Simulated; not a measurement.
# Cd7H20S7: results and run times by method

Cd7H20S7 has 34 atoms, and is taken here with a charge of −1 and with spin multiplicity 2. A run at the PBE0-D4/def2-TZVP level (659 basis functions) took 21 s, on one NVIDIA H100 GPU and 2 threads of an AMD EPYC 7R13 (Zen 3). Every run below took under ten minutes.

Neighbour distances: Cd–Cd 3.15 to 3.45 Å, Cd–S 2.58 to 3.03 Å, Cd–H 1.68 to 1.94 Å, S–H 1.35 to 1.36 Å. No bond of normal length joins Cd7H18S6 and H2S, which come within 2.20 Å. Single points, run with an electronic-structure code. Settings: def2-TZVP (659 functions); unrestricted; no search from other starts; density fitting; core potential. Each one ran with one NVIDIA H100 GPU and 2 threads of an AMD EPYC 7R13 (Zen 3).
- PBE-D4 (started from an earlier run): 15 s; energy −3972.76432 hartree
- BHLYP-D4 (started from an earlier run): 17 s; energy −3973.30010 hartree
- PBE0-D4: 21 s; energy −3972.92832 hartree

No ratio to PBE-D4 is drawn for BHLYP-D4 or PBE0-D4, because of different settings or a start from an earlier run. The highest filled level lies above zero in at least one run, where the extra charge is then held only by the finite basis.

The starting geometry is the same as above. Geometry optimisation, run with an electronic-structure code. Settings: def2-SVP (443 functions); unrestricted; no search from other starts; density fitting; core potential. r²SCAN-D4 took 4.9 min on one NVIDIA H100 GPU and 2 threads of an AMD EPYC 7R13 (Zen 3). Result: energy −3973.03202 hartree.

The PBE0-D4/def2-TZVP run was launched with `dft run in.yaml --threads 2 --pin off --events-out ev --progress --plain --max-ram 32768MiB --backend cuda --devices 0, --max-vram 18GiB`.

Times are wall-clock times, each measured once on a host shared with other jobs, which makes it rough. Other jobs may have used the GPU too. The program was a development build of December 2026, and later builds may differ in speed. Results belong to these settings; their convergence is not shown here.
